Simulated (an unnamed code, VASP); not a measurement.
# KAlCl4 at 3 levels of theory: results, times and hardware

The system is a periodic cell of composition KAlCl4. A run at the PBE0 level (24 atoms, 4×2×2 k mesh) finished in 8.6 min in the unnamed code, on 6 threads of an Intel Xeon Platinum 8375C (Ice Lake).

Cell: 24 atoms, edges of 7.275, 9.903 and 9.679 Å, angles of 90°, 90.1° and 90°, 29.05 Å³ per atom. Single points with forces, stress, DOS, Bader charges, populations and fields on a grid, computed with the unnamed code. Settings: no spin polarisation. Hardware for each run: 6 threads of an Intel Xeon Platinum 8375C (Ice Lake).

| Method | Basis | k mesh | Gap (eV) | Pressure (GPa) | Largest force (eV/Å) | Wall time | Notes |
| --- | --- | --- | --- | --- | --- | --- | --- |
| r²SCAN | PAW (an earlier set), 500 eV | 4×4×4 | 6.11 | 0.0 | 0.006 | 3.5 min | also bands on a path |
| PBE0 | PAW (an earlier set), 420 eV | 4×2×2 | 7.52 | 0.4 | 0.084 | 8.6 min |  |

No cost ratio is given, since the runs differ in settings.

Starting cell: 24 atoms, space group P2_1, edges of 7.183, 10.481 and 9.273 Å, angles of 90°, 93.1° and 90°, 29.05 Å³ per atom. Relaxation of cell and atoms, run with the unnamed code. Settings: plane waves to 500 eV with PAW (an earlier set); a 4×2×4 k mesh; no spin polarisation. r²SCAN took 16 min on 6 threads of an Intel Xeon Platinum 8375C (Ice Lake). Result: relaxed volume 29.05 Å³/atom, gap 6.11 eV.

Another cell: 24 atoms, space group P2_1, edges of 7.344, 10.682 and 9.543 Å, angles of 90°, 93.4° and 90°, 31.14 Å³ per atom. Single point with forces, stress and field gradients, run with VASP 6.6.1. Settings: plane waves to 400 eV with PAW (Al, Cl, K_sv); a 3×2×2 k mesh; no spin polarisation. PBE result: gap 5.30 eV, pressure 0.0 GPa, largest force 0.023 eV/Å.

A busy host probably lengthened the run of PBE.

The PBE0 run was launched with `dft run input.yaml --threads 6 --pin off --max-ram 14336MiB --backend cpu --events-out ev --progress --plain --runs-dir out`.

Times are wall-clock times, each measured once on a shared host, where other jobs can slow it. The unnamed code was a development build of December 2026, and later builds may differ in speed. Gaps are read on the k mesh, which can miss the band edges. The results hold for the settings shown, and need not be converged.
